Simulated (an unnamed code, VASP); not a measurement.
# ScTl2P3: results and run times by method

The system is a crystal of composition ScTl2P3. A relaxation of cell and atoms at the r²SCAN+rVV10 level (6 atoms, 6×6×6 k mesh) finished in 92 s in the unnamed code, on 2 threads of an Arm Neoverse V2.

Starting cell: 6 atoms, space group Cmmm, edges of 6.689, 6.689 and 4.206 Å, angles of 90°, 90° and 132.4°, 23.17 Å³ per atom. Relaxation of cell and atoms, run with the unnamed code. Settings: plane waves to 500 eV with PAW; a 6×6×6 k mesh; no spin polarisation. r²SCAN+rVV10 took 92 s on 2 threads of an Arm Neoverse V2. Result: relaxed volume 24.29 Å³/atom, no gap.

Starting cell: 6 atoms, space group P1, edges of 8.779, 8.789 and 2.755 Å, angles of 89.6°, 90.4° and 144.6°, 20.52 Å³ per atom. Relaxation of cell and atoms, run with VASP 6.6.1. Settings: plane waves to 500 eV with PAW (P, Sc_sv, Tl_d); a 4×4×6 k mesh; no spin polarisation; PBEsol. Result: relaxed volume 20.58 Å³/atom, no gap.

The r²SCAN+rVV10 run was launched with `dft run input.yaml --threads 2 --pin off --max-ram 2211MiB --backend cpu --events-out ev --progress --plain --runs-dir out`.

Times are wall-clock times, each measured once on a shared host, where other jobs can slow it. The unnamed code was a development build of December 2026, and later builds may differ in speed. Results belong to these settings; their convergence is not shown here.
